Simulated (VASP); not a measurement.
# The cost of calculations on CmI3

The system is a crystal of composition CmI3. A run at the r²SCAN level (4 atoms, 6×6×6 k mesh) needed 50 min in VASP, with 1 MPI rank on an Intel Xeon.

Cell: 4 atoms, space group Pm-3m, edges of 6.271 Å, angles of 90°, 61.64 Å³ per atom. Single points, computed with VASP 6.6.1. Settings: a 6×6×6 k mesh.
- PBE (plane waves to 500 eV with PAW (Cm, I); no spin polarisation): 4.7 min with 1 MPI rank on an Intel Xeon (Emerald Rapids); no gap, pressure −1.8 GPa
- r²SCAN (plane waves to 800 eV with PAW (Cm, I); spin-polarised; also populations): 50 min with 1 MPI rank on an Intel Xeon; gap 1.37 eV, pressure −1.5 GPa, net moment 1.00 μB

No cost ratio is given, since the runs differ in hardware and settings. The time of r²SCAN includes a first step with PBE, which took 29 min.

Each step of the r²SCAN run was launched with `mpirun -np 1 vasp_std > vasp.out`.

Each time is the wall time of a single run on a host shared with other jobs, which makes it rough. Gaps are read on the k mesh, which can miss the band edges. Some runs may not have reached the lowest state. The results hold for the settings shown, and need not be converged.
